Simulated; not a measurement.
Timings for C5H4BrF: r²SCAN, CCSD(T) and more

C5H4BrF (SMILES FC1=CC(=CBr)C1) has 11 atoms, and is taken here as neutral and with spin multiplicity 1. A run at the CCSD(T)/def2-SVP level (136 basis functions) took 26 s, on 4 threads of an Arm Neoverse V2. Every run below took under a minute.

Neighbour distances: C–Br 1.90 Å, C–F 1.32 Å, C–C 1.33 to 1.54 Å, C–H 1.09 to 1.10 Å. Single points, run with an electronic-structure code. Each one ran with 4 threads of an Arm Neoverse V2.

Method   Basis                       Energy (hartree)  Correlation energy (hartree)  Wall time  Notes
MP2      def2-TZVPP (290 functions)  −2864.85806       −1.30855                      7.2 s      15 frozen orbitals
CCSD(T)  def2-SVP (136 functions)    −2864.03315       −1.13835                      26 s       15 frozen orbitals

No ratio is drawn from the two times, since the runs differ in settings.

Another geometry was used too. Neighbour distances: C–Br 1.89 Å, C–F 1.33 Å, C–C 1.32 to 1.53 Å, C–H 1.07 to 1.09 Å. Single point, run with an electronic-structure code. Settings: def2-SVP (136 functions); no search from other starts. r²SCAN-D4 took 1.6 s on 4 threads of an Arm Neoverse V2. Result: energy −2866.16123 hartree.

The CCSD(T)/def2-SVP run was launched with:
    dft run input.yaml --threads 4 --pin off --max-ram 7830MiB --events-out events.jsonl --progress --plain --runs-dir runs

Each time is the wall time of a single run on a host shared with other jobs, which makes it rough. The times of the program are those of a development build of December 2026. Unless noted, its times include a search for a lower state from other starts. Results belong to these settings; their convergence is not shown here.
